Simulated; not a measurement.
C5H6OS: results and run times by method

C5H6OS (SMILES OC1C=CC=C1S) has 13 atoms, and is taken here as neutral and with spin multiplicity 1. A run at the CCSD(T)/def2-SVP level (132 basis functions) took 48 s, on 2 threads of an Arm Neoverse V1. Every run below took under a minute.

Neighbour distances include: C–S 1.76 Å, C–O 1.41 Å, C–C 1.35 to 1.52 Å, S–H 1.35 Å. Single points, run with an electronic-structure code. Hardware for each run: 2 threads of an Arm Neoverse V1.

Method   Basis                       Energy (hartree)  Correlation energy (hartree)  Wall time  Notes
MP2      def2-TZVPP (312 functions)  −666.49482        −1.21091                      21 s       11 frozen orbitals
CCSD(T)  def2-SVP (132 functions)    −665.90722        −1.06703                      48 s       11 frozen orbitals

No ratio is drawn from the two times, since the runs differ in settings.

Another geometry was used too. Neighbour distances include: C–S 1.75 Å, C–O 1.40 Å, C–C 1.34 to 1.51 Å, S–H 1.33 Å. Single point, computed with an electronic-structure code. Settings: def2-SVP (132 functions); no search from other starts. r²SCAN-D4 took 3.9 s on 2 threads of an Arm Neoverse V1. Result: energy −666.99955 hartree, HOMO–LUMO gap 3.29 eV.

The CCSD(T)/def2-SVP run was launched with:
    dft run input.yaml --threads 2 --pin off --max-ram 5220MiB --events-out events.jsonl --progress --plain --runs-dir runs

Each time is the wall time of a single run on a shared host, where other jobs can slow it. The times of the program are those of a development build of December 2026. Unless noted, its times include a search for a lower state from other starts. Results belong to these settings; their convergence is not shown here.
